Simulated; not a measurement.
# The cost of calculations on Cs4Cl4

Cs4Cl4 has 8 atoms, and is taken here as neutral and with spin multiplicity 1. A run at the CCSD(T)/def2-SVP level (168 basis functions) finished in 3.1 min, on 4 threads of an Arm Neoverse N1, building on an earlier run. Every run below took under five minutes.

Neighbour distances: Cs–Cs 4.75 to 4.76 Å, Cs–Cl 3.29 Å. Single points, run with an electronic-structure code. Settings: no search from other starts; core potential. Each run used 4 threads of an Arm Neoverse N1.

| Method | Basis | Energy (hartree) | Correlation energy (hartree) | HOMO–LUMO gap (eV) | Wall time | Notes |
| --- | --- | --- | --- | --- | --- | --- |
| PBE-D4 | def2-TZVP (264 functions) | −1921.25244 | – | 4.57 | 13 s | started from an earlier run |
| B97M-V | def2-TZVP (264 functions) | −1921.55995 | – | 4.98 | 70 s | started from an earlier run |
| r²SCAN-D4 | def2-TZVP (264 functions) | −1921.91186 | – | 5.44 | 27 s | started from an earlier run |
| B3LYP | def2-mTZVPP (224 functions) | −1922.05742 | – | – | 17 s |  |
| PBE0-D4 | def2-TZVP (264 functions) | −1921.37963 | – | 6.33 | 21 s | started from an earlier run |
| MP2 | def2-TZVP (264 functions) | −1919.19549 | −1.21396 | – | 12 s | 20 frozen orbitals; started from an earlier run |
| RPA@PBE | def2-TZVP (264 functions) | −1919.83169 | −1.91148 | – | 26 s | 20 frozen orbitals; started from an earlier run |
| CCSD(T) | def2-SVP (168 functions) | −1918.16254 | −0.78898 | – | 3.1 min | 20 frozen orbitals; started from an earlier run |

No ratio to PBE-D4/def2-TZVP is drawn for the higher levels, because of different settings or a start from an earlier run.

The CCSD(T)/def2-SVP run was launched with `dft run in.yaml --threads 4 --pin off --events-out ev --progress --plain --max-ram 8704MiB`.

Times are wall-clock times, each measured once on a shared host, where other jobs can slow it. The program was a development build of December 2026, and later builds may differ in speed. The results hold for the settings shown, and need not be converged.
